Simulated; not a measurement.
# How long does r²SCAN take for C5H10FNO?

C5H10FNO (SMILES CC(C)(CF)NC=O) has 18 atoms, and is taken here as neutral and with spin multiplicity 1. A run at the r²SCAN-D4/def2-SVP level (162 basis functions) took 2.4 s, on 4 threads of an Arm Neoverse V2. Every run below took under ten seconds.

Neighbour distances include: C–F 1.38 Å, C–O 1.21 Å, C–N 1.34 to 1.46 Å, C–C 1.53 to 1.54 Å. Single points, run with an electronic-structure code. Hardware for each run: 4 threads of an Arm Neoverse V2.

| Method | Basis | Energy (hartree) | Wall time | Notes |
| --- | --- | --- | --- | --- |
| r²SCAN-D4 | def2-SVP (162 functions) | −425.83619 | 2.4 s | no search from other starts |
| HF | STO-3G (50 functions) | −418.45262 | 0.22 s |  |

No ratio is drawn from the two times, since the runs differ in settings.

The r²SCAN-D4/def2-SVP run was launched with `dft run input.yaml --threads 4 --pin off --max-ram 7830MiB --events-out events.jsonl --progress --plain --runs-dir runs`.

Each time is the wall time of a single run on a host shared with other jobs, which makes it rough. The program was a development build of December 2026, and later builds may differ in speed. Unless noted, its times include a search for a lower state from other starts. The results hold for the settings shown, and need not be converged.
